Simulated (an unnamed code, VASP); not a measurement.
# What HSE06 cost for Ga2Al2N4

The system is an interface cell of composition Ga2Al2N4. A run at the HSE06 level (8 atoms, 3×4×2 k mesh) finished in 9.8 s in the unnamed code, on one NVIDIA H100 GPU and 2 threads of an AMD EPYC 7R13 (Zen 3).

Cell: 8 atoms, edges of 5.186, 3.183 and 5.401 Å, angles of 90°. Single point with forces, populations and analysis of states, run with the unnamed code. Settings: plane waves to 420 eV with PAW; a 3×4×2 k mesh; no spin polarisation. HSE06 took 9.8 s on one NVIDIA H100 GPU and 2 threads of an AMD EPYC 7R13 (Zen 3). Result: gap 4.08 eV, largest force 0.078 eV/Å.

Another structure of this composition: 8 atoms, edges of 3.217, 4.549 and 6.284 Å, angles of 90°. Single point with forces and stress, run with VASP 6.6.1. Settings: plane waves to 520 eV with PAW (Al, Ga_d, N); an 8×6×4 k mesh; no spin polarisation. PBE result: gap 2.38 eV, largest force 0.022 eV/Å.

The HSE06 run was launched with `dft run in.yaml --threads 2 --pin off --max-ram 19000MiB --runs-dir r --events-out ev --progress --plain --backend cuda --devices 0, --max-vram 18GiB`.

Each time is the wall time of a single run on a host shared with other jobs, which makes it rough. Other jobs may have used the GPU too. The times of the unnamed code are those of a development build of December 2026. Gaps lie between the cell's highest filled and lowest empty level on the k mesh. The results hold for the settings shown, and need not be converged.
